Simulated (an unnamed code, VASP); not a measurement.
# Timings for BaZn3: PBE and r²SCAN

The system is a crystal of composition BaZn3. A relaxation of cell and atoms at the r²SCAN level (4 atoms, 5×5×5 k mesh) needed 14 min in VASP, with 1 MPI rank on an AMD EPYC (Zen 5).

Starting cell: 4 atoms, space group Fm-3m, edges of 5.367 Å, angles of 60°, 27.33 Å³ per atom. Relaxation of cell and atoms, computed with VASP 6.6.1. Settings: plane waves to 550 eV with PAW (Ba_sv, Zn); a 5×5×5 k mesh; no spin polarisation. r²SCAN took 14 min with 1 MPI rank on an AMD EPYC (Zen 5). Result: relaxed volume 23.70 Å³/atom, no gap.

The time of r²SCAN includes a first relaxation with PBE, which took 3.3 min.

Starting cell: 4 atoms, space group I4/mmm, edges of 5.495 Å, angles of 135.6°, 135.6° and 64.7°, 20.05 Å³ per atom. Relaxation of cell and atoms, run with the unnamed code. Settings: plane waves to 420 eV with PAW; a 6×6×6 k mesh; no spin polarisation; PBE. Result: relaxed volume 24.43 Å³/atom, no gap.

Each step of the r²SCAN run was launched with `mpirun -np 1 vasp_std > vasp.out`.

Each time is the wall time of a single run on a shared host, where other jobs can slow it. Results belong to these settings; their convergence is not shown here.
